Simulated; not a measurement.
# C6H6OSi: results and run times by method

C6H6OSi (SMILES C#Cc1cocc1[SiH3]) has 14 atoms, and is taken here as neutral and with spin multiplicity 1. A run at the CCSD(T)/def2-SVP level (146 basis functions) took 2.2 min, on 2 threads of an AMD EPYC (Zen 3). Every run below took under five minutes.

Neighbour distances include: Si–C 1.87 Å, C–O 1.35 to 1.36 Å, C–C 1.21 to 1.46 Å, Si–H 1.49 Å. Single points, run with an electronic-structure code. Hardware for each run: 2 threads of an AMD EPYC (Zen 3).
- MP2 (def2-TZVPP, 343 functions; 12 frozen orbitals): 57 s; energy −595.80739 hartree, correlation energy −1.28105 hartree
- CCSD(T) (def2-SVP, 146 functions; 12 frozen orbitals): 2.2 min; energy −595.22228 hartree, correlation energy −1.14251 hartree

No cost ratio is given, since the runs differ in settings.

Another geometry was used too. Neighbour distances include: Si–C 1.87 Å, C–O 1.34 Å, C–C 1.20 to 1.44 Å, Si–H 1.46 Å. Single point, computed with an electronic-structure code. Settings: def2-SVP (146 functions); no search from other starts. r²SCAN-D4 took 1.8 s on 4 threads of an Arm Neoverse V1. Result: energy −596.34795 hartree.

The CCSD(T)/def2-SVP run was launched with `dft run input.yaml --threads 2 --pin off --max-ram 5220MiB --events-out events.jsonl --progress --plain --runs-dir runs`.

Each time is the wall time of a single run on a host shared with other jobs, which makes it rough. The program was a development build of December 2026, and later builds may differ in speed. Unless noted, its times include a search for a lower state from other starts. Results belong to these settings; their convergence is not shown here.
